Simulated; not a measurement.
# How long does CCSD(T) take for C2H7MgN?

C2H7MgN has 11 atoms, and is taken here as neutral and with spin multiplicity 1. A run at the CCSD(T)/def2-SVP level (95 basis functions) needed 6.0 s, on 2 threads of an Arm Neoverse V2. Every run below took under ten seconds.

Neighbour distances include: Mg–C 2.29 Å, C–N 1.29 Å, C–C 1.48 Å, Mg–H 1.73 to 1.79 Å. Single points, computed with an electronic-structure code. Hardware for each run: 2 threads of an Arm Neoverse V2.
- MP2 (def2-TZVPP, 223 functions; 4 frozen orbitals): 3.0 s; energy −334.61507 hartree, correlation energy −0.76234 hartree
- CCSD(T) (def2-SVP, 95 functions; 4 frozen orbitals): 6.0 s; energy −334.19164 hartree, correlation energy −0.56387 hartree

No ratio is drawn from the two times, since the runs differ in settings.

Another geometry was used too. Neighbour distances include: Mg–C 2.29 Å, C–N 1.29 Å, C–C 1.49 Å, Mg–H 1.63 to 1.71 Å. Single point, computed with an electronic-structure code. Settings: def2-SVP (95 functions); no search from other starts. r²SCAN-D4 took 1.6 s on 2 threads of an Arm Neoverse V2. Result: energy −334.88945 hartree, HOMO–LUMO gap 2.72 eV.

The CCSD(T)/def2-SVP run was launched with `dft run input.yaml --threads 2 --pin off --max-ram 5220MiB --events-out events.jsonl --progress --plain --runs-dir runs`.

Each time is the wall time of a single run on a host shared with other jobs, which makes it rough. The times of the program are those of a development build of December 2026. Unless noted, its times include a search for a lower state from other starts. Results belong to these settings; their convergence is not shown here.
